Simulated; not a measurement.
# Timings for CHAlSi: HF and PBE0

CHAlSi has 4 atoms, and is taken here as neutral and with spin multiplicity 3, which need not be its ground state. A geometry optimisation at the PBE0/def2-TZVP level (111 basis functions) needed 3.6 min, on 1 thread of an Arm Neoverse V1. Every run below took under five minutes.

Neighbour distances at the start: Al–Si 2.38 Å, Al–C 1.86 Å, Si–H 1.54 Å. Geometry optimisation, run with an electronic-structure code. Settings: def2-TZVP (111 functions); unrestricted. PBE0 took 3.6 min on 1 thread of an Arm Neoverse V1. Result: energy −570.11265 hartree, dipole 0.35 D.

⟨S²⟩ of the unrestricted determinant reaches 2.90, against 2.00 for a pure spin state.

Another geometry was used too. Neighbour distances: Al–Si 2.19 Å, Al–C 1.90 Å, Si–H 1.48 Å. Single point, computed with an electronic-structure code. Settings: cc-pVDZ (55 functions); unrestricted. HF took 50 s on 1 thread of an AMD EPYC. Result: energy −569.05613 hartree.

⟨S²⟩ of the unrestricted determinant reaches 3.23, against 2.00 for a pure spin state. A busy host probably lengthened the run of HF.

The PBE0/def2-TZVP run was launched with `dft run in.yaml --threads 1 --pin off --events-out ev --progress --plain --max-ram 2176MiB`.

Times are wall-clock times, each measured once on a host shared with other jobs, which makes it rough. The program was a development build of December 2026, and later builds may differ in speed. Unless noted, its times include a search for a lower state from other starts. The results hold for the settings shown, and need not be converged.
